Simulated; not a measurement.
# Hf16AsO30 at 2 levels of theory: results, times and hardware

The system is a supercell of composition Hf16AsO30. A run at the HSE06 level (47 atoms, 1×1×1 shifted k mesh) needed 50 s, on one NVIDIA H100 GPU and 4 threads of an AMD EPYC 7R13 (Zen 3). Every run below took under a minute.

Cell: 47 atoms, edges of 10.192, 10.353 and 5.271 Å, angles of 90°, 99.6° and 90°, 11.67 Å³ per atom. Single points with forces, populations and analysis of states, computed with an electronic-structure code. Settings: a 1×1×1 shifted k mesh; spin-polarised; symmetry off. Each run used one NVIDIA H100 GPU and 4 threads of an AMD EPYC 7R13 (Zen 3).

| Method | Basis | Gap (eV) | Largest force (eV/Å) | Net moment (μB) | Wall time |
| --- | --- | --- | --- | --- | --- |
| r²SCAN | PAW, 500 eV | 1.00 | 0.280 | 1.00 | 7.8 s |
| HSE06 | PAW, 420 eV | 1.52 | 0.239 | 1.00 | 50 s |

No cost ratio is given, since the runs differ in settings. At one k point in this cell, the results of HSE06 may be off.

The HSE06 run was launched with `dft run in.yaml --threads 4 --pin off --max-ram 42750MiB --runs-dir r --events-out ev --progress --plain --backend cuda --devices 0, --max-vram 37GiB`.

Times are wall-clock times, each measured once on a host shared with other jobs, which makes it rough. Other jobs may have used the GPU too. The times of the program are those of a development build of December 2026. With spin, its times can include a search for a lower state. Gaps lie between the cell's highest filled and lowest empty level on the k mesh. The 1×1×1 mesh is coarse, and a denser one would cost more. Results belong to these settings; their convergence is not shown here.
